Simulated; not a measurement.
# CHGaN: results and run times by method

CHGaN has 4 atoms, and is taken here with a charge of +1 and with spin multiplicity 1. A run at the r²SCAN-D4/def2-SVP level (65 basis functions) took 0.64 s, on 1 thread of an Intel Xeon 6975P-C (Granite Rapids). Every run below took under ten seconds.

Neighbour distances: C–N 1.14 Å, C–H 1.06 Å. No bond of normal length joins CHN and Ga, which come within 2.41 Å. Single points, computed with an electronic-structure code. Hardware for each run: 1 thread of an Intel Xeon 6975P-C (Granite Rapids).
- r²SCAN-D4 (def2-SVP, 65 functions; no search from other starts): 0.64 s; energy −2017.65982 hartree, HOMO–LUMO gap 5.98 eV
- HF (STO-3G, 29 functions): 0.87 s; energy −1992.35433 hartree

No cost ratio is given, since the runs differ in settings.

The r²SCAN-D4/def2-SVP run was launched with `dft run input.yaml --threads 1 --pin off --max-ram 2610MiB --events-out events.jsonl --progress --plain --runs-dir runs`.

Each time is the wall time of a single run on a host shared with other jobs, which makes it rough. The program was a development build of December 2026, and later builds may differ in speed. Unless noted, its times include a search for a lower state from other starts. Results belong to these settings; their convergence is not shown here.
